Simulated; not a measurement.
Timings for Cd3Zn13O16: PBEsol and HSE06

The system is a periodic cell of composition Cd3Zn13O16. A run at the HSE06 level (96 atoms, 1×1×1 shifted k mesh) finished in 76 s, on one NVIDIA H100 GPU and 4 threads of an AMD EPYC 7R13 (Zen 3).

Cell: 96 atoms, space group P1, edges of 9.885, 11.406 and 10.638 Å, angles of 90°, 12.49 Å³ per atom. Single point with forces, populations and analysis of states, run with an electronic-structure code. Settings: plane waves to 420 eV with PAW; a 1×1×1 shifted k mesh; no spin polarisation; symmetry off. HSE06 took 76 s on one NVIDIA H100 GPU and 4 threads of an AMD EPYC 7R13 (Zen 3). Result: gap 3.00 eV, largest force 0.178 eV/Å.

Starting cell: 96 atoms, space group P1, edges of 9.914, 11.448 and 10.598 Å, angles of 90°, 12.53 Å³ per atom. Relaxation of the atoms and part of the cell, computed with an electronic-structure code. Further output: populations and fields on a grid. Settings: plane waves to 420 eV with PAW; a 1×1×1 shifted k mesh; no spin polarisation; symmetry off. PBEsol took 12 s on one NVIDIA H100 GPU and 4 threads of an AMD EPYC 7R13 (Zen 3). Result: relaxed volume 12.49 Å³/atom, gap 1.42 eV.

The HSE06 run was launched with:
    dft run in.yaml --threads 4 --pin off --max-ram 42750MiB --runs-dir r --events-out ev --progress --plain --backend cuda --devices 0, --max-vram 37GiB

Times are wall-clock times, each measured once on a host shared with other jobs, which makes it rough. Other jobs may have used the GPU too. The times of the program are those of a development build of December 2026. Gaps are read on the k mesh, which can miss the band edges. Results belong to these settings; their convergence is not shown here.
